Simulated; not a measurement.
Timings for C5H6FN: r²SCAN, CCSD(T) and more

C5H6FN (SMILES Cc1c[nH]c(F)c1) has 13 atoms, and is taken here as neutral and with spin multiplicity 1. A run at the CCSD(T)/def2-SVP level (128 basis functions) finished in 51 s, on 2 threads of an Intel Xeon at 2.5 GHz (Skylake/Cascade Lake). Every run below took under a minute.

Neighbour distances include: C–F 1.33 Å, C–N 1.36 to 1.38 Å, C–C 1.37 to 1.50 Å, N–H 1.01 Å. Single points, computed with an electronic-structure code. Hardware for each run: 2 threads of an Intel Xeon at 2.5 GHz (Skylake/Cascade Lake).

Method   Basis                       Energy (hartree)  Correlation energy (hartree)  Wall time  Notes
MP2      def2-TZVPP (301 functions)  −348.08871        −1.25775                      32 s       7 frozen orbitals
CCSD(T)  def2-SVP (128 functions)    −347.52592        −1.09088                      51 s       7 frozen orbitals

No ratio is drawn from the two times, since the runs differ in settings.

Another geometry was used too. Neighbour distances include: C–F 1.34 Å, C–N 1.35 to 1.37 Å, C–C 1.36 to 1.49 Å, N–H 1.01 Å. Single point, computed with an electronic-structure code. Settings: def2-SVP (128 functions); no search from other starts. r²SCAN-D4 took 5.4 s on 2 threads of an Intel Xeon at 2.5 GHz (Skylake/Cascade Lake). Result: energy −348.27580 hartree, HOMO–LUMO gap 5.64 eV.

The CCSD(T)/def2-SVP run was launched with:
    dft run input.yaml --threads 2 --pin off --max-ram 5220MiB --events-out events.jsonl --progress --plain --runs-dir runs

Times are wall-clock times, each measured once on a host shared with other jobs, which makes it rough. The program was a development build of December 2026, and later builds may differ in speed. Unless noted, its times include a search for a lower state from other starts. The results hold for the settings shown, and need not be converged.
